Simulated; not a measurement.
# GaPHO: results and run times by method

GaPHO has 4 atoms, and is taken here with a charge of +1 and with spin multiplicity 3, which need not be its ground state. A run at the CCSDT(Q)/cc-pVDZ level (64 basis functions) took 89 s, on 1 thread of an Arm Neoverse V1. Every run below took under five minutes.

Neighbour distances: Ga–P 2.20 Å, Ga–O 1.96 Å, P–O 1.63 Å, Ga–H 1.55 Å. Single points, run with an electronic-structure code. Settings: cc-pVDZ (64 functions); unrestricted. Hardware for each run: 1 thread of an Arm Neoverse V1.

| Method | Energy (hartree) | Correlation energy (hartree) | Wall time | Notes |
| --- | --- | --- | --- | --- |
| PBE | −2341.12510 | – | 2.3 s |  |
| revPBE | −2341.42575 | – | 2.5 s |  |
| r²SCAN | −2341.57261 | – | 7.5 s |  |
| HF | −2339.07784 | – | 6.5 s |  |
| B3LYP | −2341.70895 | – | 3.8 s |  |
| PBE0 | −2341.18329 | – | 3.9 s |  |
| ωB97M-V | −2341.50212 | – | 20 s |  |
| B2PLYP | −2341.03765 | – | 9.0 s | 20 frozen orbitals |
| RPA@PBE | −2339.56974 | −0.54164 | 3.9 s | 20 frozen orbitals |
| CCSD | −2339.44042 | −0.36258 | 21 s | 15 frozen orbitals |
| CCSD(T) | −2339.43444 | −0.35660 | 18 s | 20 frozen orbitals |
| CCSDT(Q) | −2339.43757 | −0.35972 | 89 s | 20 frozen orbitals |

No ratio to PBE is drawn for the higher levels, because of searches for a lower state. CCSDT(Q) lies 3.13 millihartree below CCSD(T).

The CCSDT(Q) run was launched with `dft run in.yaml --threads 1 --pin off --events-out ev --progress --plain --max-ram 2393MiB`.

Times are wall-clock times, each measured once on a shared host, where other jobs can slow it. The times of the program are those of a development build of December 2026. Unless noted, its times include a search for a lower state from other starts. The results hold for the settings shown, and need not be converged.
